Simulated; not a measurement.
# The cost of calculations on C6Si4

C6Si4 has 10 atoms, and is taken here as neutral and with spin multiplicity 1. A run at the CCSD(T)/def2-SVP level (156 basis functions) took 26 s, on 4 threads of an Arm Neoverse V2, building on an earlier run. Every run below took under a minute.

Neighbour distances: Si–Si 2.59 to 2.70 Å, Si–C 1.84 to 2.22 Å, C–C 1.33 to 1.75 Å. Single points, computed with an electronic-structure code. Settings: no search from other starts; started from an earlier run. Hardware for each run: 4 threads of an Arm Neoverse V2.

| Method | Basis | Energy (hartree) | Correlation energy (hartree) | HOMO–LUMO gap (eV) | Dipole (D) | Wall time | Notes |
| --- | --- | --- | --- | --- | --- | --- | --- |
| PBE-D4 | def2-TZVP (334 functions) | −1385.53853 | – | 1.43 | 1.69 | 6.5 s | also forces |
| r²SCAN-D4 | def2-TZVP (334 functions) | −1386.12506 | – | 1.58 | – | 10 s |  |
| CAM-B3LYP-D4 | def2-TZVP (334 functions) | −1386.21781 | – | 4.81 | – | 14 s |  |
| LC-ωPBE | def2-TZVP (334 functions) | −1385.70595 | – | 6.69 | – | 7.5 s |  |
| PBE0-D4 | def2-TZVP (334 functions) | −1385.61508 | – | 2.88 | – | 9.5 s |  |
| CCSD(T) | def2-SVP (156 functions) | −1383.17306 | −1.24060 | – | – | 26 s | 26 frozen orbitals |

No ratio to PBE-D4/def2-TZVP is drawn for the higher levels, since the runs differ in settings.

The CCSD(T)/def2-SVP run was launched with `dft run in.yaml --threads 4 --pin off --events-out ev --progress --plain --max-ram 4787MiB`.

Each time is the wall time of a single run on a host shared with other jobs, which makes it rough. The program was a development build of December 2026, and later builds may differ in speed. Results belong to these settings; their convergence is not shown here.
